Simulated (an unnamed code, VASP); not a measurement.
# Si16HO31 at 3 levels of theory: results, times and hardware

The system is a supercell of composition Si16HO31 with a charge of +1 per cell. A run at the HSE06 level (48 atoms, 1×1×1 k mesh) finished in 20 s in the unnamed code, on 8 threads of an Intel Xeon Platinum 8259CL (Cascade Lake), building on an earlier run.

Cell: 48 atoms, edges of 10.098 Å, angles of 119.6°, 119.6° and 90.7°, 15.27 Å³ per atom. Single points with forces, run with the unnamed code. Settings: a 1×1×1 k mesh; no spin polarisation.

| Method | Basis | Gap (eV) | Largest force (eV/Å) | Wall time | Hardware | Notes |
| --- | --- | --- | --- | --- | --- | --- |
| PBE | PAW (an earlier set), 420 eV | 4.25 | 0.024 | 1.4 s | 8 threads, Intel Xeon Platinum 8488C (Sapphire Rapids) | started from an earlier run |
| r²SCAN | PAW (an earlier set), 500 eV | 4.89 | 0.341 | 5.1 s | 8 threads, Intel Xeon Platinum 8259CL (Cascade Lake) |  |
| HSE06 | PAW (an earlier set), 420 eV | 6.05 | 0.407 | 20 s | 8 threads, Intel Xeon Platinum 8259CL (Cascade Lake) | started from an earlier run; also populations and analysis of states |

No ratio to PBE is drawn for r²SCAN or HSE06, since the runs differ in hardware and settings. From PBE to HSE06 the gap goes from 4.25 to 6.05 eV.

The cell is the same as above. Single points with forces and stress, run with VASP 6.6.1. Settings: a 1×1×1 k mesh; no spin polarisation. Each run used 1 MPI rank on an AMD EPYC (Zen 5).

| Method | Basis | Largest force (eV/Å) | Notes |
| --- | --- | --- | --- |
| PBE | PAW (H, O, Si), 520 eV | 0.050 |  |
| r²SCAN | PAW (H, O, Si), 580 eV | 0.341 |  |
| HSE06 | PAW (H, O, Si), 520 eV | 0.419 | PRECFOCK = Fast |

The HSE06 (unnamed code) run was launched with `dft run input.yaml --threads 8 --pin off --max-ram 18841MiB --backend cpu --events-out ev --progress --plain --runs-dir out`.

Times are wall-clock times, each measured once on a shared host, where other jobs can slow it. The times of the unnamed code are those of a development build of December 2026. Gaps lie between the cell's highest filled and lowest empty level on the k mesh. The 1×1×1 mesh is coarse, and a denser one would cost more. The results hold for the settings shown, and need not be converged.
